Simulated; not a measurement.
What BLYP and CCSD(T) cost for CHAlOSe

CHAlOSe (SMILES [Se]=[C]1[O][AlH]1) has 5 atoms, and is taken here as neutral and with spin multiplicity 1. A run at the CCSD(T)/def2-TZVPP level (166 basis functions) finished in 48 s, on 2 threads of an Arm Neoverse V1. Every run below took under a minute.

Neighbour distances include: C–Se 1.75 Å, Al–O 1.77 Å, Al–C 1.89 Å, C–O 1.34 Å. Single points, computed with an electronic-structure code. Each run used 2 threads of an Arm Neoverse V1.

Method     Basis                       Energy (hartree)  Correlation energy (hartree)  HOMO–LUMO gap (eV)  Dipole (D)  Wall time  Notes
BLYP-D4    def2-TZVPP (166 functions)  −2757.97159       –                             1.96                –           2.4 s
revPBE-D4  def2-TZVPP (166 functions)  −2757.66431       –                             2.00                –           2.0 s
B97M-V     def2-TZVPP (166 functions)  −2757.41321       –                             2.28                –           9.5 s
r²SCAN-D4  def2-TZVPP (166 functions)  −2757.83711       –                             2.26                4.57        5.5 s      also forces
BHLYP-D4   def2-TZVPP (166 functions)  −2757.85408       –                             5.23                –           3.3 s
HSE06-D4   def2-TZVPP (166 functions)  −2757.39835       –                             2.90                –           3.3 s
PBE0-D4    def2-TZVPP (166 functions)  −2757.40602       –                             3.65                –           2.8 s
B2PLYP     def2-TZVPP (166 functions)  −2757.35773       –                             –                   –           5.5 s      16 frozen orbitals
MP2        def2-QZVPP (303 functions)  −2756.19800       −1.06453                      –                   –           17 s       16 frozen orbitals
RPA@PBE    def2-TZVPP (166 functions)  −2756.13344       −1.12300                      –                   –           4.7 s      16 frozen orbitals
CCSD(T)    def2-TZVPP (166 functions)  −2755.84278       −0.76903                      –                   –           48 s       16 frozen orbitals

On like hardware and at like settings, B2PLYP/def2-TZVPP took about 2.3 times as long as BLYP-D4/def2-TZVPP, RPA@PBE/def2-TZVPP about 2.0 times and CCSD(T)/def2-TZVPP about 20 times. No ratio to BLYP-D4/def2-TZVPP is drawn for r²SCAN-D4/def2-TZVPP or MP2/def2-QZVPP, since the runs differ in settings.

The CCSD(T)/def2-TZVPP run was launched with:
    dft run in.yaml --threads 2 --pin off --events-out ev --progress --plain --max-ram 4352MiB

Times are wall-clock times, each measured once on a host shared with other jobs, which makes it rough. The times of the program are those of a development build of December 2026. Unless noted, its times include a search for a lower state from other starts. The results hold for the settings shown, and need not be converged.
